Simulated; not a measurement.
# C3H9Ga: results and run times by method

C3H9Ga has 13 atoms, and is taken here with a charge of −1 and with spin multiplicity 2. A run at the PBE0-D4/def2-TZVPD level (246 basis functions) needed 12 s, on 4 threads of an Arm Neoverse V1, building on an earlier run.

Neighbour distances: Ga–C 1.99 Å, C–C 1.53 Å, Ga–H 1.58 Å, C–H 1.10 to 1.11 Å. Single points, computed with an electronic-structure code. Settings: def2-TZVPD (246 functions); unrestricted; no search from other starts; started from an earlier run. Hardware for each run: 4 threads of an Arm Neoverse V1.
- PBE-D4: 7.0 s; energy −2044.14493 hartree
- r²SCAN-D4: 15 s; energy −2044.52013 hartree
- PBE0-D4: 12 s; energy −2044.20718 hartree

No ratio to PBE-D4 is drawn for r²SCAN-D4 or PBE0-D4, because of a start from an earlier run. The highest filled level lies above zero in at least one run, where the extra charge is then held only by the finite basis.

The PBE0-D4 run was launched with `dft run in.yaml --threads 4 --pin off --events-out ev --progress --plain --max-ram 3916MiB`.

Times are wall-clock times, each measured once on a host shared with other jobs, which makes it rough. The program was a development build of December 2026, and later builds may differ in speed. The results hold for the settings shown, and need not be converged.
